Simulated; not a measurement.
# The cost of calculations on Sn16Se32

The system is a slab of composition Sn16Se32. A run at the HSE06 level (48 atoms, 1×1×1 k mesh) needed 1.9 min, on one NVIDIA GB300 GPU and 8 threads of an Arm Neoverse V2.

Cell: 48 atoms, edges of 15.206, 15.206 and 18.000 Å, angles of 90°, 90° and 120°. Single points with forces, populations and analysis of states, computed with an electronic-structure code. Settings: a 1×1×1 k mesh; no spin polarisation. Each one ran with one NVIDIA GB300 GPU and 8 threads of an Arm Neoverse V2.

| Method | Basis | Gap (eV) | Largest force (eV/Å) | Wall time | Notes |
| --- | --- | --- | --- | --- | --- |
| PBEsol | PAW, 420 eV | 0.81 | 0.043 | 10 s | also stress |
| r²SCAN | PAW, 500 eV | 1.16 | 0.066 | 17 s |  |
| HSE06 | PAW, 420 eV | 1.54 | 0.218 | 1.9 min |  |

No ratio to PBEsol is drawn for r²SCAN or HSE06, since the runs differ in settings. The gap is 0.73 eV wider with HSE06 than with PBEsol.

The HSE06 run was launched with `dft run in.yaml --threads 8 --pin off --max-ram 118750MiB --runs-dir r --events-out ev --progress --plain --backend cuda --devices 0,`.

Times are wall-clock times, each measured once on a host shared with other jobs, which makes it rough. Other jobs may have used the GPU too. The times of the program are those of a development build of December 2026. Gaps lie between the cell's highest filled and lowest empty level on the k mesh. Results belong to these settings; their convergence is not shown here.
